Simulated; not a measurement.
# What r²SCAN and CCSD(T) cost for C2HGaN

C2HGaN (SMILES N#C[CH+][Ga]) has 5 atoms, and is taken here with a charge of +1 and with spin multiplicity 3, which need not be its ground state. A run at the CCSD(T)/def2-TZVPP level (155 basis functions) took 2.8 min, on 1 thread of an AMD EPYC 9R45 (Zen 5). Every run below took under five minutes.

Neighbour distances: Ga–C 2.40 Å, C–N 1.18 Å, C–C 1.32 Å, C–H 1.08 Å. Single points, computed with an electronic-structure code. Settings: unrestricted. Hardware for each run: 1 thread of an AMD EPYC 9R45 (Zen 5).
- r²SCAN-D4 (def2-SVP, 79 functions; no search from other starts): 1.2 s; energy −2055.58566 hartree
- HF (STO-3G, 34 functions): 2.2 s; energy −2029.77248 hartree

No ratio is drawn from the two times, since the runs differ in settings. ⟨S²⟩ of the unrestricted determinant reaches 2.72, against 2.00 for a pure spin state.

Another geometry was used too. Neighbour distances: Ga–C 2.22 Å, C–N 1.21 Å, C–C 1.35 Å, C–H 1.10 Å. Single point, computed with an electronic-structure code. Settings: def2-TZVPP (155 functions); unrestricted. CCSD(T) (12 frozen orbitals) took 2.8 min on 1 thread of an AMD EPYC 9R45 (Zen 5). Result: energy −2054.39920 hartree, correlation energy −0.65860 hartree.

⟨S²⟩ of the unrestricted determinant reaches 2.47, against 2.00 for a pure spin state.

The CCSD(T)/def2-TZVPP run was launched with `dft run input.yaml --threads 1 --pin off --max-ram 2610MiB --events-out events.jsonl --progress --plain --runs-dir runs`.

Times are wall-clock times, each measured once on a shared host, where other jobs can slow it. The program was a development build of December 2026, and later builds may differ in speed. Unless noted, its times include a search for a lower state from other starts. Results belong to these settings; their convergence is not shown here.
